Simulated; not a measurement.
# Timings for CH4BeO: r²SCAN, CCSD(T) and more

CH4BeO (SMILES [BeH-]1[CH2][OH+]1) has 7 atoms, and is taken here as neutral and with spin multiplicity 1. A run at the CCSD(T)/def2-TZVPP level (137 basis functions) needed 39 s, on 1 thread of an AMD EPYC (Zen 3).

Neighbour distances include: C–O 1.47 Å, Be–O 1.57 Å, Be–C 1.70 Å, O–H 0.96 Å. Single points, computed with an electronic-structure code. Hardware for each run: 1 thread of an AMD EPYC (Zen 3).

| Method | Basis | Energy (hartree) | Wall time | Notes |
| --- | --- | --- | --- | --- |
| r²SCAN-D4 | def2-SVP (57 functions) | −130.25445 | 2.3 s | no search from other starts |
| HF | STO-3G (19 functions) | −127.99721 | 0.37 s |  |

No ratio is drawn from the two times, since the runs differ in settings.

Another geometry was used too. Neighbour distances include: C–O 1.52 Å, Be–O 1.70 Å, Be–C 1.69 Å, O–H 0.97 Å. Single point, computed with an electronic-structure code. Settings: def2-TZVPP (137 functions). CCSD(T) (2 frozen orbitals) took 39 s on 1 thread of an AMD EPYC (Zen 3). Result: energy −130.24912 hartree, correlation energy −0.53984 hartree.

The CCSD(T)/def2-TZVPP run was launched with `dft run input.yaml --threads 1 --pin off --max-ram 2610MiB --events-out events.jsonl --progress --plain --runs-dir runs`.

Times are wall-clock times, each measured once on a shared host, where other jobs can slow it. The times of the program are those of a development build of December 2026. Unless noted, its times include a search for a lower state from other starts. Results belong to these settings; their convergence is not shown here.
